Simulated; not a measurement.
# How long does CCSD(T) take for CH7GeN?

CH7GeN (SMILES [CH3][GeH-][NH3+]) has 10 atoms, and is taken here as neutral and with spin multiplicity 1. A run at the CCSD(T)/def2-TZVP level (152 basis functions) needed 45 s, on 2 threads of an Arm Neoverse V1.

Neighbour distances include: Ge–N 2.31 Å, Ge–C 2.04 Å, Ge–H 1.64 Å, N–H 1.01 Å. Single points, run with an electronic-structure code. Each run used 2 threads of an Arm Neoverse V1.

| Method | Basis | Energy (hartree) | Wall time | Notes |
| --- | --- | --- | --- | --- |
| r²SCAN-D4 | def2-SVP (95 functions) | −2173.65546 | 1.7 s | no search from other starts |
| HF | STO-3G (35 functions) | −2146.91499 | 0.18 s |  |

No ratio is drawn from the two times, since the runs differ in settings.

Another geometry was used too. Neighbour distances include: Ge–N 2.22 Å, Ge–C 2.03 Å, Ge–H 1.60 Å, N–H 1.02 Å. Single point, computed with an electronic-structure code. Settings: def2-TZVP (152 functions). CCSD(T) (11 frozen orbitals) took 45 s on 2 threads of an Arm Neoverse V1. Result: energy −2172.48080 hartree, correlation energy −0.70388 hartree.

The CCSD(T)/def2-TZVP run was launched with `dft run input.yaml --threads 2 --pin off --max-ram 4350MiB --events-out events.jsonl --progress --plain --runs-dir runs`.

Times are wall-clock times, each measured once on a host shared with other jobs, which makes it rough. The program was a development build of December 2026, and later builds may differ in speed. Unless noted, its times include a search for a lower state from other starts. The results hold for the settings shown, and need not be converged.
